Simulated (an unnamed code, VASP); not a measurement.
# The cost of calculations on TlGa

The system is a crystal of composition TlGa. A run at the CAM-B3LYP level (2 atoms, 5×5×3 k mesh) needed 8.2 min in the unnamed code, on 1 thread of an Arm Neoverse N1.

Cell: 2 atoms, space group P-6m2, edges of 3.652, 3.652 and 5.868 Å, angles of 90°, 90° and 120°, 33.89 Å³ per atom. Single points with forces and stress, run with the unnamed code. Settings: no spin polarisation. Each one ran with 1 thread of an Arm Neoverse N1.
- PBE (plane waves to 420 eV with PAW; 8×8×5 mesh; also fields on a grid): 7.7 s; no gap, pressure −4.4 GPa
- CAM-B3LYP (plane waves to 925 eV with norm-conserving potentials; 5×5×3 mesh; also DOS): 8.2 min; no gap, pressure −6.0 GPa

No cost ratio is given, since the runs differ in settings.

Another cell: 2 atoms, edges of 3.652, 3.652 and 5.868 Å, angles of 90°, 90° and 120°, 33.89 Å³ per atom. Single point with forces, stress and fields on a grid, computed with VASP 6.6.1. Settings: plane waves to 550 eV with PAW (Ga_d, Tl_d); a 6×6×4 k mesh; no spin polarisation; r²SCAN. Result: no gap, pressure −5.4 GPa, largest force 0.011 eV/Å.

The CAM-B3LYP run was launched with `dft run input.yaml --threads 1 --pin off --max-ram 2560MiB --backend cpu --events-out ev --progress --plain --runs-dir out`.

Times are wall-clock times, each measured once on a shared host, where other jobs can slow it. The times of the unnamed code are those of a development build of December 2026. The results hold for the settings shown, and need not be converged.
